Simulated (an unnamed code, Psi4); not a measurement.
# Timings for CH4GaO: PBE, MP2 and more

CH4GaO has 7 atoms, and is taken here as neutral and with spin multiplicity 2. A run at the MP2/def2-TZVP level (134 basis functions) needed 1.8 s in the unnamed code, on 1 thread of an AMD EPYC 9R45 (Zen 5).

Neighbour distances: Ga–O 1.82 Å, C–O 1.33 Å, Ga–H 1.55 to 1.56 Å, C–H 1.09 to 1.10 Å. Single points, run with the unnamed code. Settings: def2-TZVP (134 functions); unrestricted. Hardware for each run: 1 thread of an AMD EPYC 9R45 (Zen 5).
- PBE: 2.4 s; energy −2040.14848 hartree
- HF: 1.4 s; energy −2038.31035 hartree
- B3LYP: 2.5 s; energy −2040.63434 hartree
- MP2 (11 frozen orbitals): 1.8 s; energy −2038.91217 hartree, correlation energy −0.60180 hartree

No ratio to PBE is drawn for B3LYP or MP2, because of searches for a lower state.

Another geometry was used too. Neighbour distances: Ga–O 1.78 Å, C–O 1.40 Å, Ga–H 1.55 to 1.56 Å, C–H 1.10 Å. Single point, computed with Psi4 1.11. Settings: def2-SVP (80 functions); unrestricted; density fitting. r²SCAN-D4 result: energy −2040.11418 hartree, dipole 1.54 D.

The MP2/def2-TZVP run was launched with `dft run job.yaml --threads 1 --pin off --max-ram 3480MiB --events-out events.jsonl --progress --plain --runs-dir runs`.

Times are wall-clock times, each measured once on a shared host, where other jobs can slow it. The times of the unnamed code are those of a development build of December 2026. Unless noted, its times include a search for a lower state from other starts. The results hold for the settings shown, and need not be converged.
